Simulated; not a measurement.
How long does r²SCAN take for HfTiO4?

The system is a crystal of composition HfTiO4. A relaxation of cell and atoms at the r²SCAN level (12 atoms, 6×6×6 k mesh) needed 2.6 min, on 2 threads of an Intel Xeon Platinum 8488C (Sapphire Rapids).

Starting cell: 12 atoms, space group P-4m2, edges of 4.910, 4.910 and 5.204 Å, angles of 90°, 10.46 Å³ per atom. Relaxation of cell and atoms, run with an electronic-structure code. Settings: plane waves to 500 eV with PAW; a 6×6×6 k mesh; no spin polarisation. r²SCAN took 2.6 min on 2 threads of an Intel Xeon Platinum 8488C (Sapphire Rapids). Result: relaxed volume 10.47 Å³/atom, gap 2.81 eV.

Starting cell: 12 atoms, space group Pban, edges of 4.945, 4.945 and 5.303 Å, angles of 90°, 10.80 Å³ per atom. Relaxation of cell and atoms, run with an electronic-structure code. Further output: fields on a grid. Settings: plane waves to 420 eV with PAW; a 6×6×4 k mesh; no spin polarisation. PBE took 4.8 min on 2 threads of an Intel Xeon Platinum 8259CL (Cascade Lake). Result: relaxed volume 10.66 Å³/atom, gap 2.97 eV.

The r²SCAN run was launched with:
    dft run input.yaml --threads 2 --pin off --max-ram 5120MiB --backend cpu --events-out ev --progress --plain --runs-dir out

Each time is the wall time of a single run on a host shared with other jobs, which makes it rough. The program was a development build of December 2026, and later builds may differ in speed. Gaps are read on the k mesh, which can miss the band edges. Results belong to these settings; their convergence is not shown here.
